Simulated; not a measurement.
# MgSiNH2Br: results and run times by method

MgSiNH2Br has 6 atoms, and is taken here as neutral and with spin multiplicity 1. A run at the r²SCAN-D4/def2-SVP level (92 basis functions) needed 3.9 s, on 2 threads of an Intel Xeon at 2.5 GHz (Skylake/Cascade Lake).

Neighbour distances include: Mg–Br 2.42 Å, Mg–Si 2.75 Å, Si–N 1.61 Å, Mg–N 2.14 Å. Single points, computed with an electronic-structure code. Each run used 2 threads of an Intel Xeon at 2.5 GHz (Skylake/Cascade Lake).

| Method | Basis | Energy (hartree) | Wall time | Notes |
| --- | --- | --- | --- | --- |
| r²SCAN-D4 | def2-SVP (92 functions) | −3119.11895 | 3.9 s | no search from other starts |
| HF | STO-3G (43 functions) | −3082.32094 | 0.94 s |  |

No ratio is drawn from the two times, since the runs differ in settings.

The r²SCAN-D4/def2-SVP run was launched with `dft run input.yaml --threads 2 --pin off --max-ram 4350MiB --events-out events.jsonl --progress --plain --runs-dir runs`.

Times are wall-clock times, each measured once on a host shared with other jobs, which makes it rough. The program was a development build of December 2026, and later builds may differ in speed. Unless noted, its times include a search for a lower state from other starts. Results belong to these settings; their convergence is not shown here.
